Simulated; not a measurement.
# The cost of calculations on Zn2S

Zn2S has 3 atoms, and is taken here as neutral and with spin multiplicity 1. A run at the CCSD(T)/def2-TZVPP level (170 basis functions) took 11 s, on 4 threads of an AMD EPYC 7R32, building on an earlier run.

Neighbour distances: Zn–Zn 2.43 Å, Zn–S 2.04 Å. Single points, computed with an electronic-structure code. Settings: no search from other starts. Each one ran with 4 threads of an AMD EPYC 7R32.

| Method | Basis | Energy (hartree) | Correlation energy (hartree) | HOMO–LUMO gap (eV) | Wall time | Notes |
| --- | --- | --- | --- | --- | --- | --- |
| BLYP-D4 | def2-TZVP (133 functions) | −3957.17930 | – | 0.56 | 0.95 s | started from an earlier run |
| revPBE-D4 | def2-TZVP (133 functions) | −3956.68725 | – | 0.57 | 0.90 s | started from an earlier run |
| B97M-V | def2-TZVP (133 functions) | −3956.17146 | – | 0.73 | 2.8 s | started from an earlier run |
| r²SCAN-D4 | def2-TZVP (133 functions) | −3956.92682 | – | 0.73 | 2.0 s | started from an earlier run |
| HF | 6-31G (67 functions) | −3952.43987 | – | 6.27 | 0.45 s |  |
| B3LYP-D4 | 6-31G (67 functions) | −3956.37679 | – | 1.81 | 0.85 s |  |
| PBE0-D4 | def2-TZVP (133 functions) | −3956.34638 | – | 1.99 | 1.6 s | started from an earlier run |
| ωB97X-V | def2-TZVP (133 functions) | −3956.56414 | – | 5.64 | 3.0 s | started from an earlier run |
| B2PLYP | def2-TZVP (133 functions) | −3956.24933 | – | – | 2.2 s | 23 frozen orbitals; started from an earlier run |
| MP2 | def2-TZVP (133 functions) | −3954.12202 | −1.00441 | – | 1.4 s | 23 frozen orbitals; started from an earlier run |
| RPA@PBE | def2-TZVP (133 functions) | −3954.35759 | −1.32934 | – | 1.8 s | 23 frozen orbitals; started from an earlier run |
| CCSD(T) | def2-TZVPP (170 functions) | −3954.25475 | −1.13644 | – | 11 s | 23 frozen orbitals; started from an earlier run |

No ratio to BLYP-D4/def2-TZVP is drawn for the higher levels, because of different settings or a start from an earlier run.

The CCSD(T)/def2-TZVPP run was launched with `dft run in.yaml --threads 4 --pin off --events-out ev --progress --plain --max-ram 3916MiB`.

Each time is the wall time of a single run on a shared host, where other jobs can slow it. The program was a development build of December 2026, and later builds may differ in speed. The results hold for the settings shown, and need not be converged.
